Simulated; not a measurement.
# ScCo2Al: results and run times by method

The system is a crystal of composition ScCo2Al. A relaxation of cell and atoms at the r²SCAN level (4 atoms, 14×14×14 k mesh) needed 85 s, on 1 thread of an Arm Neoverse V2.

Starting cell: 4 atoms, space group Fm-3m, edges of 4.220 Å, angles of 60°, 13.29 Å³ per atom. Relaxations of cell and atoms, run with an electronic-structure code. Settings: a 14×14×14 k mesh; no spin polarisation.
- PBE (plane waves to 420 eV with PAW): 49 s on 1 thread of an Arm Neoverse N1; relaxed volume 13.28 Å³/atom, no gap
- r²SCAN (plane waves to 500 eV with PAW): 85 s on 1 thread of an Arm Neoverse V2; relaxed volume 12.96 Å³/atom, no gap

No ratio is drawn from the two times, since the runs differ in hardware and settings.

The r²SCAN run was launched with `dft run input.yaml --threads 1 --pin off --max-ram 2560MiB --backend cpu --events-out ev --progress --plain --runs-dir out`.

Each time is the wall time of a single run on a host shared with other jobs, which makes it rough. The program was a development build of December 2026, and later builds may differ in speed. The results hold for the settings shown, and need not be converged.
